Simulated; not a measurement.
# YPdO3: results and run times by method

The system is a crystal of composition YPdO3. A run at the r²SCAN level (5 atoms, 10×10×10 k mesh) finished in 36 s, on 1 thread of an Intel Xeon at 2.5 GHz (Skylake/Cascade Lake).

Cell: 5 atoms, space group Pm-3m, edges of 3.967 Å, angles of 90°, 12.49 Å³ per atom. Single points with forces and stress, computed with an electronic-structure code. Settings: a 10×10×10 k mesh; no spin polarisation. Each one ran with 1 thread of an Intel Xeon at 2.5 GHz (Skylake/Cascade Lake).

| Method | Basis | Gap (eV) | Pressure (GPa) | Wall time | Notes |
| --- | --- | --- | --- | --- | --- |
| PBE+U | PAW, 420 eV | none | 0.7 | 27 s | U = 4 eV on Pd |
| r²SCAN | PAW, 500 eV | none | −4.3 | 36 s |  |

No cost ratio is given, since the runs differ in settings.

The r²SCAN run was launched with `dft run input.yaml --threads 1 --pin off --max-ram 2560MiB --backend cpu --events-out ev --progress --plain --runs-dir out`.

Times are wall-clock times, each measured once on a shared host, where other jobs can slow it. The times of the program are those of a development build of December 2026. The results hold for the settings shown, and need not be converged.
